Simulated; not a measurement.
How long does CCSD(T) take for C6H8OSi?

C6H8OSi (SMILES C=Cc1coc([SiH3])c1) has 16 atoms, and is taken here as neutral and with spin multiplicity 1. A run at the CCSD(T)/def2-SVP level (156 basis functions) needed 24 s, on 2 threads of an Intel Xeon 6975P-C (Granite Rapids). Every run below took under a minute.

Neighbour distances include: Si–C 1.87 Å, C–O 1.35 to 1.38 Å, C–C 1.34 to 1.46 Å, Si–H 1.49 Å. Single points, run with an electronic-structure code. Each run used 2 threads of an Intel Xeon 6975P-C (Granite Rapids).

Method   Basis                       Energy (hartree)  Correlation energy (hartree)  Wall time  Notes
MP2      def2-TZVPP (371 functions)  −597.04263        −1.30644                      14 s       12 frozen orbitals
CCSD(T)  def2-SVP (156 functions)    −596.46268        −1.17303                      24 s       12 frozen orbitals

No cost ratio is given, since the runs differ in settings.

Another geometry was used too. Neighbour distances include: Si–C 1.87 Å, C–O 1.34 to 1.36 Å, C–C 1.33 to 1.45 Å, Si–H 1.46 Å. Single point, computed with an electronic-structure code. Settings: def2-SVP (156 functions); no search from other starts. r²SCAN-D4 took 1.8 s on 2 threads of an Intel Xeon 6975P-C (Granite Rapids). Result: energy −597.59628 hartree, HOMO–LUMO gap 4.04 eV.

The CCSD(T)/def2-SVP run was launched with:
    dft run input.yaml --threads 2 --pin off --max-ram 5220MiB --events-out events.jsonl --progress --plain --runs-dir runs

Each time is the wall time of a single run on a shared host, where other jobs can slow it. The times of the program are those of a development build of December 2026. Unless noted, its times include a search for a lower state from other starts. Results belong to these settings; their convergence is not shown here.
